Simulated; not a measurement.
# How long does r²SCAN take for C2H10SSi2?

C2H10SSi2 (SMILES C[SiH2]C([SiH3])S) has 15 atoms, and is taken here as neutral and with spin multiplicity 1. A run at the r²SCAN-D4/def2-SVP level (132 basis functions) needed 1.5 s, on 2 threads of an Intel Xeon 6975P-C (Granite Rapids).

Neighbour distances include: C–S 1.84 Å, Si–C 1.89 to 1.91 Å, S–H 1.33 Å, Si–H 1.46 to 1.47 Å. Single points, computed with an electronic-structure code. Each run used 2 threads of an Intel Xeon 6975P-C (Granite Rapids).

| Method | Basis | Energy (hartree) | HOMO–LUMO gap (eV) | Wall time | Notes |
| --- | --- | --- | --- | --- | --- |
| r²SCAN-D4 | def2-SVP (132 functions) | −1058.91062 | 5.25 | 1.5 s | no search from other starts |
| HF | STO-3G (47 functions) | −1045.04211 | – | 0.18 s |  |

No cost ratio is given, since the runs differ in settings.

The r²SCAN-D4/def2-SVP run was launched with `dft run input.yaml --threads 2 --pin off --max-ram 5220MiB --events-out events.jsonl --progress --plain --runs-dir runs`.

Times are wall-clock times, each measured once on a shared host, where other jobs can slow it. The program was a development build of December 2026, and later builds may differ in speed. Unless noted, its times include a search for a lower state from other starts. Results belong to these settings; their convergence is not shown here.
